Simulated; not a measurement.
What HF and r²SCAN cost for CuBHSO2F

CuBHSO2F has 7 atoms, and is taken here as neutral and with spin multiplicity 1. A run at the r²SCAN-D4/def2-SVP level (110 basis functions) took 2.3 s, on 2 threads of an Arm Neoverse V2. Every run below took under ten seconds.

Neighbour distances include: Cu–S 2.19 Å, Cu–O 2.02 Å, S–O 1.74 Å, B–F 1.34 Å. Single points, run with an electronic-structure code. Each run used 2 threads of an Arm Neoverse V2.

Method     Basis                     Energy (hartree)  Wall time  Notes
r²SCAN-D4  def2-SVP (110 functions)  −2313.86769       2.3 s      no search from other starts
HF         STO-3G (48 functions)     −2284.36512       2.4 s

No ratio is drawn from the two times, since the runs differ in settings.

The r²SCAN-D4/def2-SVP run was launched with:
    dft run input.yaml --threads 2 --pin off --max-ram 4350MiB --events-out events.jsonl --progress --plain --runs-dir runs

Times are wall-clock times, each measured once on a shared host, where other jobs can slow it. The times of the program are those of a development build of December 2026. Unless noted, its times include a search for a lower state from other starts. The results hold for the settings shown, and need not be converged.
